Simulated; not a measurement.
# C2Ta2: results and run times by method

C2Ta2 has 4 atoms, and is taken here as neutral and with spin multiplicity 1. A run at the CCSD(T)/def2-TZVPP level (174 basis functions) finished in 70 s, on 4 threads of an Arm Neoverse V2, building on an earlier run.

Neighbour distances: Ta–C 1.81 Å, C–C 1.37 Å. Single points, run with an electronic-structure code. Settings: no search from other starts; core potential; started from an earlier run. Hardware for each run: 4 threads of an Arm Neoverse V2.
- PBE-D4 (def2-TZVP, 142 functions; also forces): 1.2 s; energy −189.94380 hartree, HOMO–LUMO gap 0.80 eV, dipole 0.03 D
- r²SCAN-D4 (def2-TZVP, 142 functions): 2.4 s; energy −189.93956 hartree, HOMO–LUMO gap 1.03 eV
- HF (def2-TZVP, 142 functions): 1.6 s; energy −188.19433 hartree, HOMO–LUMO gap 7.77 eV
- PBE0-D4 (def2-TZVP, 142 functions): 1.9 s; energy −189.83192 hartree, HOMO–LUMO gap 2.79 eV
- B2PLYP (def2-TZVP, 142 functions; 2 frozen orbitals): 2.5 s; energy −189.65757 hartree
- CCSD(T) (def2-TZVPP, 174 functions; 2 frozen orbitals): 70 s; energy −189.32526 hartree, correlation energy −1.12807 hartree

No ratio to PBE-D4/def2-TZVP is drawn for the higher levels, since the runs differ in settings.

The CCSD(T)/def2-TZVPP run was launched with `dft run in.yaml --threads 4 --pin off --events-out ev --progress --plain --max-ram 3916MiB`.

Times are wall-clock times, each measured once on a host shared with other jobs, which makes it rough. The times of the program are those of a development build of December 2026. The results hold for the settings shown, and need not be converged.
